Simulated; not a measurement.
# How long does CCSD(T) take for C3H6Al?

C3H6Al (SMILES [CH2+]C=[CH][AlH2]) has 10 atoms, and is taken here with a charge of +1 and with spin multiplicity 1. A run at the CCSD(T)/def2-TZVPP level (219 basis functions) took 40 s, on 2 threads of an Intel Xeon at 2.3 GHz.

Neighbour distances: Al–C 2.02 Å, C–C 1.37 to 1.40 Å, Al–H 1.57 Å, C–H 1.09 to 1.10 Å. Single points, computed with an electronic-structure code. Settings: def2-TZVPP (219 functions). Each one ran with 2 threads of an Intel Xeon at 2.3 GHz.
- PBE-D4: 2.0 s; energy −359.73694 hartree
- r²SCAN-D4: 3.6 s; energy −359.93243 hartree
- B3LYP-D4: 2.8 s; energy −360.08052 hartree
- PBE0-D4: 2.8 s; energy −359.77324 hartree, HOMO–LUMO gap 3.86 eV
- ωB97M-V: 6.5 s; energy −359.95360 hartree
- CCSD(T) (8 frozen orbitals): 40 s; energy −359.33274 hartree, correlation energy −0.59381 hartree

With matching settings and hardware, r²SCAN-D4 took about 1.8 times as long as PBE-D4, ωB97M-V about 3.2 times and CCSD(T) about 20 times.

The CCSD(T) run was launched with `dft run in.yaml --threads 2 --pin off --events-out ev --progress --plain --max-ram 4352MiB`.

Times are wall-clock times, each measured once on a host shared with other jobs, which makes it rough. The times of the program are those of a development build of December 2026. Unless noted, its times include a search for a lower state from other starts. The results hold for the settings shown, and need not be converged.
